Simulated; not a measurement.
# What HF and r²SCAN cost for CH10O3Si3

CH10O3Si3 (SMILES CO[SiH2]O[SiH2]O[SiH3]) has 17 atoms, and is taken here as neutral and with spin multiplicity 1. A run at the r²SCAN-D4/def2-SVP level (160 basis functions) took 2.2 s, on 4 threads of an Arm Neoverse V1. Every run below took under ten seconds.

Neighbour distances: Si–O 1.62 Å, C–O 1.40 Å, Si–H 1.45 to 1.46 Å, C–H 1.09 Å. Single points, run with an electronic-structure code. Hardware for each run: 4 threads of an Arm Neoverse V1.

| Method | Basis | Energy (hartree) | Wall time | Notes |
| --- | --- | --- | --- | --- |
| r²SCAN-D4 | def2-SVP (160 functions) | −1137.75328 | 2.2 s | no search from other starts |
| HF | STO-3G (57 functions) | −1121.66768 | 0.26 s |  |

No ratio is drawn from the two times, since the runs differ in settings.

The r²SCAN-D4/def2-SVP run was launched with `dft run input.yaml --threads 4 --pin off --max-ram 7830MiB --events-out events.jsonl --progress --plain --runs-dir runs`.

Times are wall-clock times, each measured once on a host shared with other jobs, which makes it rough. The program was a development build of December 2026, and later builds may differ in speed. Unless noted, its times include a search for a lower state from other starts. Results belong to these settings; their convergence is not shown here.
